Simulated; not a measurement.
# C2B3: results and run times by method

C2B3 has 5 atoms, and is taken here as neutral and with spin multiplicity 4, which need not be its ground state. A run at the CCSD(T)/def2-TZVPP level (155 basis functions) took 32 s, on 4 threads of an Arm Neoverse V2, building on an earlier run.

Neighbour distances: B–C 1.44 to 1.62 Å, B–B 1.68 to 1.74 Å. Single points, run with an electronic-structure code. Settings: unrestricted; no search from other starts; started from an earlier run. Hardware for each run: 4 threads of an Arm Neoverse V2.

| Method | Basis | Energy (hartree) | Correlation energy (hartree) | Wall time | Notes |
| --- | --- | --- | --- | --- | --- |
| PBE-D4 | def2-TZVP (155 functions) | −150.28752 | – | 1.4 s |  |
| revPBE-D4 | def2-TZVP (155 functions) | −150.48138 | – | 1.3 s |  |
| r²SCAN-D4 | def2-TZVP (155 functions) | −150.41296 | – | 2.7 s |  |
| HF | def2-TZVP (155 functions) | −149.54791 | – | 1.4 s |  |
| B3LYP-D4 | def2-TZVP (155 functions) | −150.50328 | – | 1.4 s |  |
| HSE06-D4 | def2-TZVP (155 functions) | −150.28922 | – | 1.7 s |  |
| PBE0-D4 | def2-TZVP (155 functions) | −150.29855 | – | 1.6 s |  |
| MP2 | def2-TZVP (155 functions) | −150.04375 | −0.49583 | 1.1 s | 5 frozen orbitals |
| RPA@PBE | def2-TZVP (155 functions) | −150.35661 | −0.86026 | 1.9 s | 5 frozen orbitals |
| CCSD(T) | def2-TZVPP (155 functions) | −150.10539 | −0.55747 | 32 s | 5 frozen orbitals |

No ratio to PBE-D4/def2-TZVP is drawn for the higher levels, because of different settings or a start from an earlier run.

The CCSD(T)/def2-TZVPP run was launched with `dft run in.yaml --threads 4 --pin off --events-out ev --progress --plain --max-ram 3916MiB`.

Each time is the wall time of a single run on a host shared with other jobs, which makes it rough. The program was a development build of December 2026, and later builds may differ in speed. Results belong to these settings; their convergence is not shown here.
